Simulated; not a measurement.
# What PBE and HSE06 cost for SrGa31O47

The system is a supercell of composition SrGa31O47 with a charge of −1 per cell. A run at the HSE06 level (79 atoms, 1×1×1 k mesh) finished in 42 s, on 8 threads of an AMD EPYC 9R45 (Zen 5), building on an earlier run. Every run below took under a minute.

Cell: 79 atoms, edges of 10.798 Å, angles of 55.9°, 10.19 Å³ per atom. Single points with forces, run with an electronic-structure code. Settings: no spin polarisation. Hardware for each run: 8 threads of an AMD EPYC 9R45 (Zen 5).

| Method | Basis | k mesh | Gap (eV) | Largest force (eV/Å) | Wall time | Notes |
| --- | --- | --- | --- | --- | --- | --- |
| PBE | PAW (an earlier set), 420 eV | 2×2×2 shifted | 0.61 | 1.332 | 21 s | started from an earlier run; also populations and analysis of states |
| r²SCAN | PAW (an earlier set), 500 eV | 1×1×1 | 1.64 | 0.318 | 5.7 s |  |
| HSE06 | PAW (an earlier set), 420 eV | 1×1×1 | 1.89 | 0.325 | 42 s | started from an earlier run; also populations and analysis of states |

No ratio to PBE is drawn for r²SCAN or HSE06, since the runs differ in settings. At one k point in this cell, the results of HSE06 may be off.

The HSE06 run was launched with `dft run input.yaml --threads 8 --pin off --max-ram 19783MiB --backend cpu --events-out ev --progress --plain --runs-dir out`.

Times are wall-clock times, each measured once on a shared host, where other jobs can slow it. The times of the program are those of a development build of December 2026. Gaps lie between the cell's highest filled and lowest empty level on the k mesh. The 1×1×1 mesh is coarse, and a denser one would cost more. Results belong to these settings; their convergence is not shown here.
